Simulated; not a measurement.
# How long does r²SCAN take for CH7N2OY?

CH7N2OY has 12 atoms, and is taken here as neutral and with spin multiplicity 1. A run at the r²SCAN-D4/def2-SVP level (122 basis functions) needed 2.1 s, on 2 threads of an Intel Xeon Platinum 8375C (Ice Lake).

Neighbour distances include: Y–O 2.65 Å, Y–N 2.06 to 2.17 Å, Y–C 3.01 Å, C–N 1.44 Å. Single points, computed with an electronic-structure code. Each run used 2 threads of an Intel Xeon Platinum 8375C (Ice Lake).

| Method | Basis | Energy (hartree) | HOMO–LUMO gap (eV) | Wall time | Notes |
| --- | --- | --- | --- | --- | --- |
| r²SCAN-D4 | def2-SVP (122 functions) | −265.07406 | 1.69 | 2.1 s | no search from other starts; core potential |
| HF | STO-3G (54 functions) | −3520.18564 | – | 0.58 s |  |

No cost ratio is given, since the runs differ in settings.

The r²SCAN-D4/def2-SVP run was launched with `dft run input.yaml --threads 2 --pin off --max-ram 5220MiB --events-out events.jsonl --progress --plain --runs-dir runs`.

Times are wall-clock times, each measured once on a host shared with other jobs, which makes it rough. The program was a development build of December 2026, and later builds may differ in speed. Unless noted, its times include a search for a lower state from other starts. The results hold for the settings shown, and need not be converged.
